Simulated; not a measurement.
# What HF and r²SCAN cost for C2H3AlN

C2H3AlN (SMILES C#C[NH][AlH]) has 7 atoms, and is taken here as neutral and with spin multiplicity 2. A run at the r²SCAN-D4/def2-SVP level (75 basis functions) needed 3.6 s, on 1 thread of an Arm Neoverse V2. Every run below took under ten seconds.

Neighbour distances include: Al–N 1.81 Å, C–N 1.35 Å, C–C 1.20 Å, Al–H 1.58 Å. Single points, computed with an electronic-structure code. Settings: unrestricted. Hardware for each run: 1 thread of an Arm Neoverse V2.

| Method | Basis | Energy (hartree) | Wall time | Notes |
| --- | --- | --- | --- | --- |
| r²SCAN-D4 | def2-SVP (75 functions) | −374.81316 | 3.6 s | no search from other starts |
| HF | STO-3G (27 functions) | −369.17618 | 0.20 s |  |

No cost ratio is given, since the runs differ in settings.

The r²SCAN-D4/def2-SVP run was launched with `dft run input.yaml --threads 1 --pin off --max-ram 2610MiB --events-out events.jsonl --progress --plain --runs-dir runs`.

Each time is the wall time of a single run on a host shared with other jobs, which makes it rough. The times of the program are those of a development build of December 2026. Unless noted, its times include a search for a lower state from other starts. Results belong to these settings; their convergence is not shown here.
